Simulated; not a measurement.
C3H6OSi: results and run times by method

C3H6OSi has 11 atoms, and is taken here as neutral and with spin multiplicity 1. A run at the CCSD(T)/def2-TZVPP level (250 basis functions) took 2.0 min, on 4 threads of an Arm Neoverse V2. Every run below took under five minutes.

Neighbour distances include: Si–O 1.72 Å, Si–C 1.83 to 2.15 Å, C–O 1.38 Å, C–C 1.34 Å. Single points, computed with an electronic-structure code. Each one ran with 4 threads of an Arm Neoverse V2.

Method     Basis                       Energy (hartree)  Correlation energy (hartree)  HOMO–LUMO gap (eV)  Dipole (D)  Wall time  Notes
PBE-D4     def2-TZVPP (250 functions)  −482.35083        –                             4.67                1.31        2.3 s      also forces
r²SCAN-D4  def2-TZVPP (250 functions)  −482.60051        –                             5.13                1.33        4.3 s      also forces
PBE0-D4    def2-TZVPP (250 functions)  −482.39247        –                             6.88                –           2.5 s
ωB97M-V    def2-TZVPP (250 functions)  −482.63430        –                             11.14               1.36        9.5 s      also forces
ωB97X-V    def2-TZVPP (250 functions)  −482.62767        –                             11.40               –           6.5 s
B2PLYP     def2-TZVPP (250 functions)  −482.45488        –                             –                   –           4.9 s      9 frozen orbitals
MP2        def2-QZVPP (478 functions)  −481.89989        −0.90084                      –                   –           20 s       9 frozen orbitals
CCSD(T)    def2-TZVPP (250 functions)  −481.89657        −0.91559                      –                   –           2.0 min    9 frozen orbitals

With matching settings and hardware, r²SCAN-D4/def2-TZVPP took about 1.9 times as long as PBE-D4/def2-TZVPP, and ωB97M-V/def2-TZVPP about 4.2 times. No ratio to PBE-D4/def2-TZVPP is drawn for the other higher levels, since the runs differ in settings.

The CCSD(T)/def2-TZVPP run was launched with:
    dft run in.yaml --threads 4 --pin off --events-out ev --progress --plain --max-ram 10444MiB

Times are wall-clock times, each measured once on a shared host, where other jobs can slow it. The program was a development build of December 2026, and later builds may differ in speed. Unless noted, its times include a search for a lower state from other starts. The results hold for the settings shown, and need not be converged.
